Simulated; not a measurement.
What PBEsol and r²SCAN cost for Mg16ZnSi16P32

The system is a supercell of composition Mg16ZnSi16P32 with a charge of +2 per cell. A run at the r²SCAN level (65 atoms, 1×1×1 shifted k mesh) needed 54 s, on 7 threads of an Arm Neoverse V2.

Starting cell: 65 atoms, edges of 11.466, 11.466 and 10.082 Å, angles of 90°, 20.39 Å³ per atom. Relaxation of the atoms, computed with an electronic-structure code. Further output: populations. Settings: plane waves to 420 eV with PAW; a 1×1×1 shifted k mesh; no spin polarisation; symmetry off. PBEsol took 68 s on 7 threads of an Arm Neoverse V2. Result: gap 1.61 eV.

Cell: 65 atoms, edges of 11.466, 11.466 and 10.082 Å, angles of 90°, 20.39 Å³ per atom. Its atoms' positions may differ from those above. Single point with forces, populations and analysis of states, run with an electronic-structure code. Settings: plane waves to 500 eV with PAW; a 1×1×1 shifted k mesh; no spin polarisation; symmetry off. r²SCAN took 54 s on 7 threads of an Arm Neoverse V2. Result: gap 1.94 eV, largest force 0.062 eV/Å.

The r²SCAN run was launched with:
    dft run in.yaml --threads 7 --pin off --max-ram 13300MiB --runs-dir r --events-out ev --progress --plain

Times are wall-clock times, each measured once on a host shared with other jobs, which makes it rough. The times of the program are those of a development build of December 2026. Gaps lie between the cell's highest filled and lowest empty level on the k mesh. Results belong to these settings; their convergence is not shown here.
